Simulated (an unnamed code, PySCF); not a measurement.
C4H17NSiSn: results and run times by method

C4H17NSiSn has 24 atoms, and is taken here as neutral and with spin multiplicity 1. A run at the CCSD(T)/def2-SVP level (199 basis functions) finished in PySCF, on 4 threads of an Intel Xeon 6975P-C (Granite Rapids).

Neighbour distances include: Sn–C 2.15 to 2.16 Å, Si–N 1.73 Å, Si–H 1.49 to 1.50 Å, N–H 1.01 Å. No bond of normal length joins C4H12Sn and SiNH5, which come within 2.38 Å. Single points, computed with the unnamed code. Settings: def2-TZVPP; core potential. Each one ran with one NVIDIA H100 GPU and 4 threads of an AMD EPYC 7R13 (Zen 3).

Method     Energy (hartree)  Dipole (D)  Wall time  Notes
PBE-D4     −720.86140        1.26        2.1 s      also forces
r²SCAN-D4  −721.23654        1.28        2.3 s      also forces
B3LYP-D4   −721.46174        1.25        2.3 s      also forces
PBE0-D4    −720.94177        1.26        2.7 s      also forces
ωB97M-V    −721.10254        1.28        3.6 s      also forces
B2PLYP     −720.77679        –           3.0 s
MP2        −719.63706        –           3.2 s
CCSD(T)    −719.77074        –           36 s

No ratio to PBE-D4 is drawn for the higher levels, because of different settings or a GPU on a shared host.

Another geometry was used too. Neighbour distances include: Sn–C 2.15 to 2.16 Å, Si–N 1.74 Å, Si–H 1.49 to 1.50 Å, N–H 1.01 to 1.02 Å. No bond of normal length joins C4H12Sn and SiNH5, which come within 2.55 Å. Single points, computed with PySCF 2.14.0. Settings: density fitting; core potential. Hardware for each run: 4 threads of an Intel Xeon 6975P-C (Granite Rapids).

Method     Basis                       Energy (hartree)  Correlation energy (hartree)  HOMO–LUMO gap (eV)  Dipole (D)  Notes
PBE-D4     def2-TZVPP (485 functions)  −720.86251        –                             5.38                1.23
r²SCAN-D4  def2-TZVPP (485 functions)  −721.23776        –                             6.14                1.26
ωB97M-V    def2-TZVPP (485 functions)  −721.10404        –                             11.17               1.27
B2PLYP     def2-TZVPP (485 functions)  −720.77692        –                             –                   –           14 frozen orbitals
MP2        def2-TZVPP (485 functions)  −719.63770        −1.42584                      –                   –           14 frozen orbitals
CCSD(T)    def2-SVP (199 functions)    −718.98637        −1.13651                      –                   –           14 frozen orbitals

The CCSD(T)/def2-SVP run was launched with:
    python input.py

Times are wall-clock times, each measured once on a host shared with other jobs, which makes it rough. Other jobs may have used the GPU too. The unnamed code was a development build of December 2026, and later builds may differ in speed. Unless noted, its times include a search for a lower state from other starts. Results belong to these settings; their convergence is not shown here.
